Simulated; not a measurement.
# What HF and r²SCAN cost for C5H4ClFO2

C5H4ClFO2 (SMILES FC1=C(Cl)OC=COC1) has 13 atoms, and is taken here as neutral and with spin multiplicity 1. A run at the r²SCAN-D4/def2-SVP level (150 basis functions) finished in 1.8 s, on 4 threads of an Arm Neoverse V2. Every run below took under ten seconds.

Neighbour distances include: C–Cl 1.73 Å, C–F 1.35 Å, C–O 1.34 to 1.41 Å, C–C 1.33 to 1.50 Å. Single points, computed with an electronic-structure code. Each one ran with 4 threads of an Arm Neoverse V2.
- r²SCAN-D4 (def2-SVP, 150 functions; no search from other starts): 1.8 s; energy −902.61011 hartree
- HF (STO-3G, 53 functions): 0.20 s; energy −889.57620 hartree

No cost ratio is given, since the runs differ in settings.

The r²SCAN-D4/def2-SVP run was launched with `dft run input.yaml --threads 4 --pin off --max-ram 7830MiB --events-out events.jsonl --progress --plain --runs-dir runs`.

Times are wall-clock times, each measured once on a host shared with other jobs, which makes it rough. The program was a development build of December 2026, and later builds may differ in speed. Unless noted, its times include a search for a lower state from other starts. The results hold for the settings shown, and need not be converged.
